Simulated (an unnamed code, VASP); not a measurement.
# The cost of calculations on Zn32S33

The system is a supercell of composition Zn32S33. A run at the HSE06 level (65 atoms, 1×1×1 shifted k mesh) finished in 33 s in the unnamed code, on one NVIDIA GB300 GPU and 8 threads of an Arm Neoverse V2.

Cell: 65 atoms, edges of 10.713 Å, angles of 90°, 18.91 Å³ per atom. Single point with forces, populations and analysis of states, computed with the unnamed code. Settings: plane waves to 420 eV with PAW; a 1×1×1 shifted k mesh; no spin polarisation; symmetry off. HSE06 took 33 s on one NVIDIA GB300 GPU and 8 threads of an Arm Neoverse V2. Result: gap 3.79 eV, largest force 0.481 eV/Å.

The cell is the same as above. Single point with forces, stress and fields on a grid, computed with VASP 6.6.1. Settings: plane waves to 400 eV with PAW (S, Zn); a 1×1×1 shifted k mesh; no spin polarisation; symmetry off; PBEsol. Result: gap 2.48 eV, pressure 1.2 GPa, largest force 0.102 eV/Å.

The HSE06 run was launched with `dft run in.yaml --threads 8 --pin off --max-ram 118750MiB --runs-dir r --events-out ev --progress --plain --backend cuda --devices 0,`.

Each time is the wall time of a single run on a host shared with other jobs, which makes it rough. Other jobs may have used the GPU too. The unnamed code was a development build of December 2026, and later builds may differ in speed. Gaps lie between the cell's highest filled and lowest empty level on the k mesh. The results hold for the settings shown, and need not be converged.
